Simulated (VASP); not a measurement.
# How long does r²SCAN take for C?

The system is a periodic cell of composition C. A run at the r²SCAN level (64 atoms, 1×1×1 k mesh) took 7.4 min in VASP, with 1 MPI rank on an Intel Xeon.

Cell: 64 atoms, space group P1, edges of 6.909 Å, angles of 90°, 5.15 Å³ per atom. Single points with forces, stress and fields on a grid, computed with VASP 6.6.1. Settings: a 1×1×1 k mesh; no spin polarisation. Each one ran with 1 MPI rank on an Intel Xeon.
- PBE (plane waves to 600 eV with PAW (C)): 2.5 min; pressure 117.5 GPa, largest force 37.559 eV/Å
- r²SCAN (plane waves to 660 eV with PAW (C)): 7.4 min; pressure 115.1 GPa, largest force 37.780 eV/Å

No cost ratio is given, since the runs differ in settings. The forces show that the atoms are well away from equilibrium. The time of r²SCAN includes a first step with PBE, which took 2.6 min.

Each step of the r²SCAN run was launched with `mpirun -np 1 vasp_gam > vasp.out`.

Each time is the wall time of a single run on a shared host, where other jobs can slow it. The 1×1×1 mesh is coarse, and a denser one would cost more. Results belong to these settings; their convergence is not shown here.
